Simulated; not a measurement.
How long does CCSD(T) take for AlSiH4OBr?

AlSiH4OBr (SMILES [AlH2][O][SiH2]Br) has 8 atoms, and is taken here as neutral and with spin multiplicity 1. A run at the CCSD(T)/def2-TZVPP level (219 basis functions) took 33 s, on 4 threads of an Intel Xeon 6975P-C (Granite Rapids). Every run below took under a minute.

Neighbour distances include: Si–Br 2.23 Å, Si–O 1.61 Å, Al–O 1.69 Å, Si–H 1.48 Å. Single points, computed with an electronic-structure code. Each one ran with 4 threads of an Intel Xeon 6975P-C (Granite Rapids).

Method     Basis                       Energy (hartree)  Correlation energy (hartree)  HOMO–LUMO gap (eV)  Dipole (D)  Wall time  Notes
PBE-D4     def2-TZVPP (219 functions)  −3183.13399       –                             4.79                1.58        1.9 s      also forces
r²SCAN-D4  def2-TZVPP (219 functions)  −3183.79162       –                             5.50                1.64        3.0 s      also forces
B3LYP-D4   def2-TZVPP (219 functions)  −3183.98499       –                             6.40                1.66        4.0 s      also forces
PBE0-D4    def2-TZVPP (219 functions)  −3183.28034       –                             6.86                –           2.5 s
ωB97X-V    def2-TZVPP (219 functions)  −3183.55063       –                             11.13               –           6.0 s
B2PLYP     def2-TZVPP (219 functions)  −3183.22990       –                             –                   –           3.4 s      20 frozen orbitals
MP2        def2-QZVPP (406 functions)  −3181.80082       −1.06099                      –                   –           14 s       20 frozen orbitals
CCSD(T)    def2-TZVPP (219 functions)  −3181.43558       −0.76609                      –                   –           33 s       20 frozen orbitals

With matching settings and hardware, r²SCAN-D4/def2-TZVPP took about 1.5 times as long as PBE-D4/def2-TZVPP, and B3LYP-D4/def2-TZVPP about 2.1 times. No ratio to PBE-D4/def2-TZVPP is drawn for the other higher levels, since the runs differ in settings.

The CCSD(T)/def2-TZVPP run was launched with:
    dft run in.yaml --threads 4 --pin off --events-out ev --progress --plain --max-ram 10444MiB

Each time is the wall time of a single run on a host shared with other jobs, which makes it rough. The times of the program are those of a development build of December 2026. Unless noted, its times include a search for a lower state from other starts. Results belong to these settings; their convergence is not shown here.
